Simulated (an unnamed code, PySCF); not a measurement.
# The cost of calculations on C5H7

C5H7 (SMILES C=[C]C(=C)C) has 12 atoms, and is taken here as neutral and with spin multiplicity 2. A run at the PBE0/def2-QZVPD level (546 basis functions) needed 26 s in the unnamed code, on 4 threads of an Arm Neoverse V1.

Neighbour distances: C–C 1.29 to 1.51 Å, C–H 1.07 to 1.09 Å. Single point with forces, run with the unnamed code. Settings: def2-QZVPD (546 functions); unrestricted. PBE0 took 26 s on 4 threads of an Arm Neoverse V1. Result: energy −194.47766 hartree, dipole 0.41 D.

Another geometry was used too. Neighbour distances: C–C 1.34 to 1.51 Å, C–H 1.09 to 1.12 Å. Single point, computed with PySCF 2.14.0 (with in-house routines). Settings: ma-def2-TZVP (217 functions); unrestricted; density fitting; ωB97X-D3(BJ). Result: energy −194.78686 hartree, dipole 0.98 D.

The PBE0/def2-QZVPD run was launched with `dft run input.yaml --threads 4 --pin off --max-ram 10800MiB --backend cpu --events-out ev --progress --plain --runs-dir out`.

Times are wall-clock times, each measured once on a shared host, where other jobs can slow it. The unnamed code was a development build of December 2026, and later builds may differ in speed. Unless noted, its times include a search for a lower state from other starts. Results belong to these settings; their convergence is not shown here.
